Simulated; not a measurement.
# CH7ClN at 11 levels of theory: results, times and hardware

CH7ClN (SMILES CCl.[NH4+]) has 10 atoms, and is taken here with a charge of +1 and with spin multiplicity 1. A run at the CCSD(T)/def2-TZVPPD level (244 basis functions) finished in 60 s, on 4 threads of an Arm Neoverse V1. Every run below took under five minutes.

Neighbour distances: C–Cl 1.79 Å, N–H 1.02 to 1.05 Å, C–H 1.09 Å. No bond of normal length joins NH4 and CH3Cl, which come within 2.07 Å. Single points, run with an electronic-structure code. Hardware for each run: 4 threads of an Arm Neoverse V1.

| Method | Basis | Energy (hartree) | Correlation energy (hartree) | HOMO–LUMO gap (eV) | Wall time | Notes |
| --- | --- | --- | --- | --- | --- | --- |
| PBE-D4 | def2-TZVPPD (244 functions) | −556.76754 | – | – | 1.5 s |  |
| revPBE-D4 | def2-TZVPPD (244 functions) | −556.98504 | – | – | 1.5 s |  |
| B97M-V | def2-TZVPPD (244 functions) | −556.95099 | – | – | 6.5 s |  |
| r²SCAN-D4 | def2-TZVPPD (244 functions) | −556.99299 | – | – | 2.8 s |  |
| HF | STO-3G (26 functions) | −549.61300 | – | – | 0.10 s |  |
| HSE06-D4 | def2-TZVPPD (244 functions) | −556.80491 | – | – | 2.1 s |  |
| PBE0-D4 | def2-TZVPPD (244 functions) | −556.81865 | – | 7.83 | 1.8 s |  |
| ωB97M-V | def2-TZVPPD (244 functions) | −556.99518 | – | – | 6.0 s |  |
| B2PLYP | def2-TZVPPD (244 functions) | −556.86595 | – | – | 3.8 s | 7 frozen orbitals |
| MP2 | def2-QZVPPD (436 functions) | −556.39436 | −0.65417 | – | 13 s | 7 frozen orbitals |
| CCSD(T) | def2-TZVPPD (244 functions) | −556.40162 | −0.67832 | – | 60 s | 7 frozen orbitals |

At the same numerical settings on the same kind of machine, ωB97M-V/def2-TZVPPD took about 4.0 times as long as PBE-D4/def2-TZVPPD, B2PLYP/def2-TZVPPD about 2.5 times and CCSD(T)/def2-TZVPPD about 40 times. No ratio to PBE-D4/def2-TZVPPD is drawn for MP2/def2-QZVPPD, since the runs differ in settings.

The CCSD(T)/def2-TZVPPD run was launched with `dft run in.yaml --threads 4 --pin off --events-out ev --progress --plain --max-ram 9574MiB`.

Each time is the wall time of a single run on a host shared with other jobs, which makes it rough. The times of the program are those of a development build of December 2026. Unless noted, its times include a search for a lower state from other starts. The results hold for the settings shown, and need not be converged.
